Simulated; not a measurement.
# How long does CCSDT(Q) take for CH4Si?

CH4Si has 6 atoms, and is taken here as neutral and with spin multiplicity 3, which need not be its ground state. A run at the CCSDT(Q)/cc-pVDZ level (52 basis functions) needed 45 s, on 1 thread of an Arm Neoverse V2. Every run below took under a minute.

Neighbour distances: C–H 1.09 Å. No bond of normal length joins CH4 and Si, which come within 2.17 Å. The geometry need not be a minimum. Single points, run with an electronic-structure code. Settings: cc-pVDZ (52 functions). Hardware for each run: 1 thread of an Arm Neoverse V2.

| Method | Energy (hartree) | Correlation energy (hartree) | Wall time | Notes |
| --- | --- | --- | --- | --- |
| LDA | −328.29681 | – | 2.2 s | unrestricted |
| PBE | −329.66547 | – | 4.9 s | unrestricted |
| r²SCAN | −329.82285 | – | 13 s | unrestricted |
| HF | −329.04253 | – | 1.3 s | unrestricted |
| B3LYP | −329.90448 | – | 3.9 s | unrestricted |
| PBE0 | −329.70612 | – | 4.1 s | unrestricted |
| ωB97M-V | −329.82089 | – | 11 s | unrestricted |
| B2PLYP | −329.70330 | – | 4.5 s | 6 frozen orbitals; unrestricted |
| MP2 | −329.25274 | −0.21417 | 1.1 s | 6 frozen orbitals; restricted open-shell; density fitting; also forces |
| RPA@PBE | −329.43590 | −0.40676 | 5.5 s | 6 frozen orbitals; unrestricted |
| MRCISD+Q(4,4) | −329.29972 | – | 2.2 s | frozen core; restricted open-shell |
| CCSD(T) | −329.29998 | −0.25745 | 4.5 s | 6 frozen orbitals; unrestricted |
| CCSDT(Q) | −329.30104 | −0.25851 | 45 s | 6 frozen orbitals; unrestricted |

No ratio to PBE is drawn for the higher levels, because of different settings or searches for a lower state. CCSDT(Q) lies 1.06 millihartree below CCSD(T).

The CCSDT(Q) run was launched with `dft run in.yaml --threads 1 --pin off --events-out ev --progress --plain --max-ram 2393MiB`.

Times are wall-clock times, each measured once on a shared host, where other jobs can slow it. The program was a development build of December 2026, and later builds may differ in speed. Unless noted, its times include a search for a lower state from other starts. The results hold for the settings shown, and need not be converged.
